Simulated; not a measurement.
# How long does CCSD(T) take for Na8?

Na8 has 8 atoms, and is taken here as neutral and with spin multiplicity 1. A run at the CCSD(T)/def2-SVP level (120 basis functions) needed 54 s, on 4 threads of an Arm Neoverse V1, building on an earlier run.

Neighbour distances: Na–Na 3.38 to 3.72 Å. Single points, computed with an electronic-structure code. Settings: no search from other starts; started from an earlier run. Each run used 4 threads of an Arm Neoverse V1.

| Method | Basis | Energy (hartree) | Correlation energy (hartree) | HOMO–LUMO gap (eV) | Wall time | Notes |
| --- | --- | --- | --- | --- | --- | --- |
| PBE | def2-TZVP (256 functions) | −1297.48976 | – | 1.08 | 7.0 s | also forces |
| B97M-V | def2-TZVP (256 functions) | −1298.09211 | – | 1.07 | 28 s |  |
| r²SCAN | def2-TZVP (256 functions) | −1298.14290 | – | 1.15 | 15 s |  |
| HF | def2-TZVP (256 functions) | −1294.84500 | – | 4.08 | 6.5 s |  |
| B3LYP | def2-TZVP (256 functions) | −1298.49814 | – | 1.75 | 10 s |  |
| PBE0 | def2-TZVP (256 functions) | −1297.59468 | – | 1.88 | 12 s |  |
| MP2 | def2-TZVP (256 functions) | −1296.30051 | −1.45541 | – | 11 s | 8 frozen orbitals |
| CCSD(T) | def2-SVP (120 functions) | −1294.53866 | −0.16406 | – | 54 s | 8 frozen orbitals |

No ratio to PBE/def2-TZVP is drawn for the higher levels, since the runs differ in settings.

The CCSD(T)/def2-SVP run was launched with `dft run in.yaml --threads 4 --pin off --events-out ev --progress --plain --max-ram 4787MiB`.

Times are wall-clock times, each measured once on a shared host, where other jobs can slow it. The program was a development build of December 2026, and later builds may differ in speed. Results belong to these settings; their convergence is not shown here.
